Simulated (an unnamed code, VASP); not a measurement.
How long does r²SCAN take for CsHgI3?

The system is a crystal of composition CsHgI3. A relaxation of cell and atoms at the r²SCAN+rVV10 level (5 atoms, 6×6×6 k mesh) needed 3.7 min in the unnamed code, on 2 threads of an Arm Neoverse V2.

Starting cell: 5 atoms, space group R3m, edges of 11.346 Å, angles of 23.4°, 40.44 Å³ per atom. Relaxation of cell and atoms, run with the unnamed code. Further output: fields on a grid. Settings: plane waves to 500 eV with PAW; a 6×6×6 k mesh; no spin polarisation. r²SCAN+rVV10 took 3.7 min on 2 threads of an Arm Neoverse V2. Result: relaxed volume 41.35 Å³/atom, gap 0.66 eV.

The cell is the same as at the start above. Single point with forces, stress and fields on a grid, computed with VASP 6.6.1. Settings: plane waves to 500 eV with PAW (Cs_sv, Hg, I); a 6×6×6 k mesh; no spin polarisation; PBEsol. Result: gap 0.61 eV, pressure 0.1 GPa, largest force 0.020 eV/Å.

The r²SCAN+rVV10 run was launched with:
    dft run input.yaml --threads 2 --pin off --max-ram 2211MiB --backend cpu --events-out ev --progress --plain --runs-dir out

Times are wall-clock times, each measured once on a shared host, where other jobs can slow it. The times of the unnamed code are those of a development build of December 2026. Gaps are read on the k mesh, which can miss the band edges. Results belong to these settings; their convergence is not shown here.
